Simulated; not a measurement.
# Timings for C3H9NOSi: PBE, CCSD(T) and more

C3H9NOSi (SMILES C=C[Si](C)(N)O) has 15 atoms, and is taken here as neutral and with spin multiplicity 1. A run at the CCSD(T)/def2-TZVPP level (323 basis functions) took 17 s, on one NVIDIA H100 GPU and 2 threads of an AMD EPYC 7R13 (Zen 3).

Neighbour distances include: Si–O 1.65 Å, Si–N 1.72 Å, Si–C 1.86 Å, C–C 1.33 Å. Single points, run with an electronic-structure code. Each one ran with one NVIDIA H100 GPU and 2 threads of an AMD EPYC 7R13 (Zen 3).

| Method | Basis | Energy (hartree) | Correlation energy (hartree) | HOMO–LUMO gap (eV) | Dipole (D) | Wall time | Notes |
| --- | --- | --- | --- | --- | --- | --- | --- |
| PBE-D4 | def2-TZVPP (323 functions) | −538.94709 | – | 4.56 | 1.59 | 8.5 s | also forces |
| r²SCAN-D4 | def2-TZVPP (323 functions) | −539.23970 | – | 5.09 | 1.61 | 10 s | also forces |
| PBE0-D4 | def2-TZVPP (323 functions) | −538.99804 | – | 7.00 | – | 4.8 s |  |
| ωB97M-V | def2-TZVPP (323 functions) | −539.27776 | – | 11.45 | 1.64 | 12 s | also forces |
| ωB97X-V | def2-TZVPP (323 functions) | −539.28059 | – | 11.70 | – | 12 s |  |
| B2PLYP | def2-TZVPP (323 functions) | −539.08160 | – | – | – | 8.5 s | 10 frozen orbitals |
| MP2 | def2-QZVPP (625 functions) | −538.46974 | −1.15335 | – | – | 11 s | 10 frozen orbitals |
| CCSD(T) | def2-TZVPP (323 functions) | −538.46493 | −1.16983 | – | – | 17 s | 10 frozen orbitals |

No ratio to PBE-D4/def2-TZVPP is drawn for the higher levels, because of different settings or a GPU on a shared host.

The CCSD(T)/def2-TZVPP run was launched with `dft run in.yaml --threads 2 --pin off --events-out ev --progress --plain --max-ram 32768MiB --backend cuda --devices 0, --max-vram 18GiB`.

Each time is the wall time of a single run on a host shared with other jobs, which makes it rough. Other jobs may have used the GPU too. The program was a development build of December 2026, and later builds may differ in speed. Unless noted, its times include a search for a lower state from other starts. Results belong to these settings; their convergence is not shown here.
